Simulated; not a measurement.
# Timings for C2H6F2OSSi: PBE, CCSD(T) and more

C2H6F2OSSi (SMILES CO[Si](F)(F)SC) has 13 atoms, and is taken here as neutral and with spin multiplicity 1. A run at the CCSD(T)/def2-TZVPP level (323 basis functions) needed 6.5 s, on one NVIDIA H100 GPU and 2 threads of an AMD EPYC 7R13 (Zen 3). Every run below took under ten seconds.

Neighbour distances include: Si–S 2.09 Å, Si–F 1.58 to 1.59 Å, Si–O 1.61 Å, C–S 1.82 Å. Single points, run with an electronic-structure code. Each one ran with one NVIDIA H100 GPU and 2 threads of an AMD EPYC 7R13 (Zen 3).

| Method | Basis | Energy (hartree) | Correlation energy (hartree) | HOMO–LUMO gap (eV) | Dipole (D) | Wall time | Notes |
| --- | --- | --- | --- | --- | --- | --- | --- |
| PBE-D4 | def2-TZVPP (323 functions) | −1042.11724 | – | 5.35 | 1.90 | 2.5 s | also forces |
| r²SCAN-D4 | def2-TZVPP (323 functions) | −1042.59728 | – | 5.94 | 1.94 | 4.3 s | also forces |
| PBE0-D4 | def2-TZVPP (323 functions) | −1042.19121 | – | 7.58 | – | 2.6 s |  |
| ωB97M-V | def2-TZVPP (323 functions) | −1042.66177 | – | 11.65 | 2.00 | 4.3 s | also forces |
| ωB97X-V | def2-TZVPP (323 functions) | −1042.59063 | – | 12.09 | – | 4.0 s |  |
| B2PLYP | def2-TZVPP (323 functions) | −1042.34090 | – | – | – | 3.3 s | 15 frozen orbitals |
| MP2 | def2-QZVPP (605 functions) | −1041.35822 | −1.48338 | – | – | 4.7 s | 15 frozen orbitals |
| CCSD(T) | def2-TZVPP (323 functions) | −1041.29783 | −1.46118 | – | – | 6.5 s | 15 frozen orbitals |

No ratio to PBE-D4/def2-TZVPP is drawn for the higher levels, because of different settings or a GPU on a shared host.

The CCSD(T)/def2-TZVPP run was launched with `dft run in.yaml --threads 2 --pin off --events-out ev --progress --plain --max-ram 22528MiB --backend cuda --devices 0, --max-vram 18GiB`.

Each time is the wall time of a single run on a shared host, where other jobs can slow it. Other jobs may have used the GPU too. The times of the program are those of a development build of December 2026. Unless noted, its times include a search for a lower state from other starts. Results belong to these settings; their convergence is not shown here.
